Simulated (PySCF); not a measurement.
# CH7B2 at 2 levels of theory: results, times and hardware

CH7B2 has 10 atoms, and is taken here with a charge of −1 and with spin multiplicity 1. An NMR calculation at the PBE0/pcSseg-1 level (86 basis functions) needed 2.9 s in PySCF, on 1 thread of an Arm Neoverse V2. Every run below took under ten seconds.

Neighbour distances: B–C 1.60 Å, B–B 1.90 Å, C–H 1.10 Å, B–H 1.23 to 1.37 Å. NMR calculation, computed with PySCF 2.14.0 (with in-house routines). Settings: pcSseg-1 (86 functions); density fitting. PBE0 took 2.9 s on 1 thread of an Arm Neoverse V2. Result: mean C shielding 201.9 ppm, mean H shielding 31.79 ppm, HOMO–LUMO gap 8.38 eV.

The geometry is the same as above. Single point, computed with PySCF 2.14.0 (with in-house routines). Settings: 6-311++G(2d,2p) (151 functions); density fitting. ωB97X-D3(BJ) took 3.3 s on 1 thread of an Arm Neoverse V2. Result: energy −92.15104 hartree, HOMO–LUMO gap 8.59 eV.

Each time is the wall time of a single run on a shared host, where other jobs can slow it. Results belong to these settings; their convergence is not shown here.
